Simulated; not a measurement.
# Zn4SeS3: results and run times by method

The system is a crystal of composition Zn4SeS3. A run at the HSE06 level (8 atoms, 6×6×4 k mesh) took 13 min, on 4 threads of an Intel Xeon at 2.7 GHz.

Starting cell: 8 atoms, space group Cm, edges of 3.859, 6.683 and 6.683 Å, angles of 99.6°, 90° and 106.8°, 20.31 Å³ per atom. Relaxations of cell and atoms, run with an electronic-structure code. Settings: a 6×6×4 k mesh; no spin polarisation. Each one ran with 4 threads of an Intel Xeon at 2.5 GHz (Skylake/Cascade Lake).

| Method | Basis | Relaxed volume (Å³/atom) | Gap (eV) | Wall time |
| --- | --- | --- | --- | --- |
| PBEsol | PAW, 420 eV | 20.01 | 1.72 | 97 s |
| r²SCAN | PAW, 500 eV | 20.35 | 2.33 | 2.6 min |

No cost ratio is given, since the runs differ in settings.

Another cell: 8 atoms, space group Cm, edges of 3.836, 6.645 and 6.644 Å, angles of 99.6°, 90° and 106.8°, 19.96 Å³ per atom. Single points with forces, stress and bands on a path, run with an electronic-structure code. Settings: plane waves to 420 eV with PAW; no spin polarisation.

| Method | k mesh | Gap (eV) | Pressure (GPa) | Largest force (eV/Å) | Wall time | Hardware |
| --- | --- | --- | --- | --- | --- | --- |
| PBEsol | 8×8×4 | 1.73 | 0.0 | 0.001 | 67 s | 4 threads, Intel Xeon at 2.5 GHz (Skylake/Cascade Lake) |
| HSE06 | 6×6×4 | 3.04 | 2.9 | 0.030 | 13 min | 4 threads, Intel Xeon at 2.7 GHz |

No ratio is drawn from the two times, since the runs differ in hardware and settings.

The HSE06 run was launched with `dft run input.yaml --threads 4 --pin off --max-ram 10240MiB --backend cpu --events-out ev --progress --plain --runs-dir out`.

Times are wall-clock times, each measured once on a shared host, where other jobs can slow it. The times of the program are those of a development build of December 2026. Gaps are read on the k mesh, which can miss the band edges. The results hold for the settings shown, and need not be converged.
